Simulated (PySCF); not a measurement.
# The cost of calculations on BGePH6O

BGePH6O (SMILES PB[O][GeH3]) has 10 atoms, and is taken here as neutral and with spin multiplicity 1. A TDDFT calculation at the PBE0/def2-SVPD level (153 basis functions) finished in 14 s in PySCF, on 1 thread of an Arm Neoverse V2.

Neighbour distances include: Ge–O 1.75 Å, B–P 1.92 Å, B–O 1.32 Å, Ge–H 1.49 to 1.50 Å. TDDFT calculations with polarisability, run with PySCF 2.14.0 (with in-house routines). Settings: density fitting. Hardware for each run: 1 thread of an Arm Neoverse V2.
- KT3 (aug-pcSseg-1, 189 functions; 3 singlets and 5 triplets): 15 s; lowest singlet excitation 4.79 eV, HOMO–LUMO gap 4.61 eV
- PBE0 (def2-SVPD, 153 functions; 6 singlets and 2 triplets; also fields on a grid): 14 s; lowest singlet excitation 5.21 eV, HOMO–LUMO gap 6.59 eV

No ratio is drawn from the two times, since the runs differ in settings.

Times are wall-clock times, each measured once on a shared host, where other jobs can slow it. The results hold for the settings shown, and need not be converged.
